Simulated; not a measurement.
The cost of calculations on C6H18N2O2Ti

C6H18N2O2Ti (SMILES CC(C)[NH][Ti]([OH])([OH])[NH]C(C)C) has 29 atoms, and is taken here as neutral and with spin multiplicity 3, which need not be its ground state. A run at the PBE-QIDH/cc-pVTZ level (620 basis functions) finished in 20 s, on one NVIDIA H100 GPU and 11 threads of an AMD EPYC 7R13 (Zen 3).

Neighbour distances include: Ti–O 1.81 Å, Ti–N 1.88 to 1.89 Å, C–N 1.45 Å, C–C 1.52 Å. Single point with forces, run with an electronic-structure code. Settings: cc-pVTZ (620 functions); unrestricted; no search from other starts. PBE-QIDH (15 frozen orbitals) took 20 s on one NVIDIA H100 GPU and 11 threads of an AMD EPYC 7R13 (Zen 3). Result: energy −1348.18624 hartree.

Another geometry was used too. Neighbour distances include: Ti–O 1.39 to 2.14 Å, Ti–N 1.91 to 2.16 Å, Ti–C 2.82 Å, C–N 1.55 to 1.66 Å. No bond of normal length joins C6H17N2O2Ti and H, which come within 1.41 Å. The geometry need not be a minimum. Single point with forces, computed with an electronic-structure code. Settings: cc-pVTZ (620 functions); unrestricted. HSE06-D3(BJ) took 15 s on one NVIDIA H100 GPU and 11 threads of an AMD EPYC 7R13 (Zen 3). Result: energy −1347.48922 hartree, dipole 5.27 D.

The PBE-QIDH run was launched with:
    dft run in.yaml --threads 11 --pin off --events-out ev --progress --plain --max-ram 174080MiB --backend cuda --devices 0, --max-vram 75GiB

Each time is the wall time of a single run on a shared host, where other jobs can slow it. The times of the program are those of a development build of December 2026. Unless noted, its times include a search for a lower state from other starts. The results hold for the settings shown, and need not be converged.
